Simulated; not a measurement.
# Ge3S3: results and run times by method

Ge3S3 has 6 atoms, and is taken here as neutral and with spin multiplicity 1. A run at the CCSD(T)/def2-SVP level (150 basis functions) needed 33 s, on 4 threads of an Arm Neoverse V1, building on an earlier run.

Neighbour distances: Ge–S 2.25 to 2.26 Å. Single points, computed with an electronic-structure code. Settings: no search from other starts; started from an earlier run. Each one ran with 4 threads of an Arm Neoverse V1.

| Method | Basis | Energy (hartree) | Correlation energy (hartree) | HOMO–LUMO gap (eV) | Dipole (D) | Wall time | Notes |
| --- | --- | --- | --- | --- | --- | --- | --- |
| PBE-D4 | def2-TZVP (255 functions) | −7424.38198 | – | 2.29 | 0.12 | 5.5 s | also forces |
| r²SCAN-D4 | def2-TZVP (255 functions) | −7425.69160 | – | 2.50 | – | 11 s |  |
| HSE06-D4 | def2-TZVP (255 functions) | −7424.59089 | – | 3.08 | – | 10 s |  |
| PBE0-D4 | def2-TZVP (255 functions) | −7424.60925 | – | 3.81 | – | 13 s |  |
| B2PLYP | def2-TZVP (255 functions) | −7424.31186 | – | – | – | 15 s | 42 frozen orbitals |
| CCSD(T) | def2-SVP (150 functions) | −7418.72981 | −1.06215 | – | – | 33 s | 42 frozen orbitals |

No ratio to PBE-D4/def2-TZVP is drawn for the higher levels, since the runs differ in settings.

The CCSD(T)/def2-SVP run was launched with `dft run in.yaml --threads 4 --pin off --events-out ev --progress --plain --max-ram 4787MiB`.

Each time is the wall time of a single run on a host shared with other jobs, which makes it rough. The program was a development build of December 2026, and later builds may differ in speed. Results belong to these settings; their convergence is not shown here.
